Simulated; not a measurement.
What wPBEh and CAM-B3LYP cost for C5H5F3O2

C5H5F3O2 (SMILES CC(=O)CC(=O)C(F)(F)F) has 15 atoms, and is taken here as neutral and with spin multiplicity 3, which need not be its ground state. A run at the CAM-B3LYP/def2-SVP level (165 basis functions) took 42 s, on 2 threads of an AMD EPYC 7R13 (Zen 3). Every run below took under a minute.

Neighbour distances: C–F 1.32 to 1.34 Å, C–O 1.19 to 1.20 Å, C–C 1.50 to 1.55 Å, C–H 1.09 Å. Single points, computed with an electronic-structure code. Settings: unrestricted. Each run used 2 threads of an AMD EPYC 7R13 (Zen 3).

Method     Basis                      Energy (hartree)  Dipole (D)  Wall time  Notes
wPBEh      def2-SVPD (255 functions)  −642.33230        –           32 s
CAM-B3LYP  def2-SVP (165 functions)   −642.67342        3.90        42 s       also forces

No ratio is drawn from the two times, since the runs differ in settings.

The CAM-B3LYP/def2-SVP run was launched with:
    dft run in.yaml --threads 2 --pin off --events-out ev --progress --plain --max-ram 22528MiB --backend cpu

Times are wall-clock times, each measured once on a shared host, where other jobs can slow it. The program was a development build of December 2026, and later builds may differ in speed. Unless noted, its times include a search for a lower state from other starts. Results belong to these settings; their convergence is not shown here.
